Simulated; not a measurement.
Ga32N31Br at 2 levels of theory: results, times and hardware

The system is a supercell of composition Ga32N31Br with a charge of +1 per cell. A run at the HSE06 level (64 atoms, 1×1×1 shifted k mesh) finished in 45 s, on one NVIDIA GB300 GPU and 8 threads of an Arm Neoverse V2. Every run below took under a minute.

Cell: 64 atoms, edges of 8.996 Å, angles of 90°, 11.38 Å³ per atom. Single point with forces, populations and analysis of states, computed with an electronic-structure code. Settings: plane waves to 420 eV with PAW; a 1×1×1 shifted k mesh; spin-polarised; symmetry off. HSE06 took 45 s on one NVIDIA GB300 GPU and 8 threads of an Arm Neoverse V2. Result: gap 0.47 eV, largest force 0.062 eV/Å, net moment 1.00 μB.

At one k point in this cell, the results of HSE06 may be off.

Starting cell: 64 atoms, edges of 8.996 Å, angles of 90°, 11.38 Å³ per atom. Its atoms' positions may differ from those above. Relaxation of the atoms, run with an electronic-structure code. Further output: populations. Settings: plane waves to 420 eV with PAW; a 1×1×1 shifted k mesh; spin-polarised; symmetry off. PBEsol took 7.5 s on one NVIDIA GB300 GPU and 8 threads of an Arm Neoverse V2. Result: gap 0.10 eV, net moment 0.99 μB.

The HSE06 run was launched with:
    dft run in.yaml --threads 8 --pin off --max-ram 118750MiB --runs-dir r --events-out ev --progress --plain --backend cuda --devices 0,

Each time is the wall time of a single run on a shared host, where other jobs can slow it. Other jobs may have used the GPU too. The times of the program are those of a development build of December 2026. With spin, its times can include a search for a lower state. Gaps lie between the cell's highest filled and lowest empty level on the k mesh. The 1×1×1 mesh is coarse, and a denser one would cost more. The results hold for the settings shown, and need not be converged.
